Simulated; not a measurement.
# GeH3SO2Cl at 11 levels of theory: results, times and hardware

GeH3SO2Cl (SMILES [OH][Ge]([OH])([SH])[Cl]) has 8 atoms, and is taken here as neutral and with spin multiplicity 1. A run at the CCSD(T)/def2-TZVPP level (236 basis functions) finished in 3.7 min, on 4 threads of an Arm Neoverse V1.

Neighbour distances include: Ge–Cl 2.15 Å, Ge–S 2.21 Å, Ge–O 1.75 Å, S–H 1.34 Å. Single points, run with an electronic-structure code. Each run used 4 threads of an Arm Neoverse V1.

| Method | Basis | Energy (hartree) | Correlation energy (hartree) | HOMO–LUMO gap (eV) | Dipole (D) | Wall time | Notes |
| --- | --- | --- | --- | --- | --- | --- | --- |
| LDA | def2-TZVPP (236 functions) | −3080.79120 | – | 4.70 | – | 1.5 s |  |
| BLYP-D4 | def2-TZVPP (236 functions) | −3087.92215 | – | 4.72 | – | 2.5 s |  |
| B97M-V | def2-TZVPP (236 functions) | −3087.22718 | – | 5.59 | – | 10 s |  |
| r²SCAN-D4 | def2-TZVPP (236 functions) | −3087.74897 | – | 5.42 | 2.00 | 6.5 s | also forces |
| HSE06-D4 | def2-TZVPP (236 functions) | −3087.15726 | – | 6.37 | – | 4.5 s |  |
| PBE0-D4 | def2-TZVPP (236 functions) | −3087.17831 | – | 7.15 | – | 4.2 s |  |
| ωB97X-V | def2-TZVPP (236 functions) | −3087.51150 | – | 11.74 | – | 10 s |  |
| B2PLYP | def2-TZVPP (236 functions) | −3087.16446 | – | – | – | 6.5 s | 21 frozen orbitals |
| MP2 | def2-QZVPP (433 functions) | −3085.61388 | −1.43372 | – | – | 23 s | 21 frozen orbitals |
| RPA@PBE | def2-TZVPP (236 functions) | −3085.72818 | −1.70211 | – | – | 5.5 s | 21 frozen orbitals |
| CCSD(T) | def2-TZVPP (236 functions) | −3085.27694 | −1.17006 | – | – | 3.7 min | 21 frozen orbitals |

With matching settings and hardware, B2PLYP/def2-TZVPP took about 4.3 times as long as LDA/def2-TZVPP, RPA@PBE/def2-TZVPP about 3.7 times and CCSD(T)/def2-TZVPP about 150 times. No ratio to LDA/def2-TZVPP is drawn for r²SCAN-D4/def2-TZVPP or MP2/def2-QZVPP, since the runs differ in settings.

Each time is the wall time of a single run on a host shared with other jobs, which makes it rough. The program was a development build of December 2026, and later builds may differ in speed. Unless noted, its times include a search for a lower state from other starts. The results hold for the settings shown, and need not be converged.
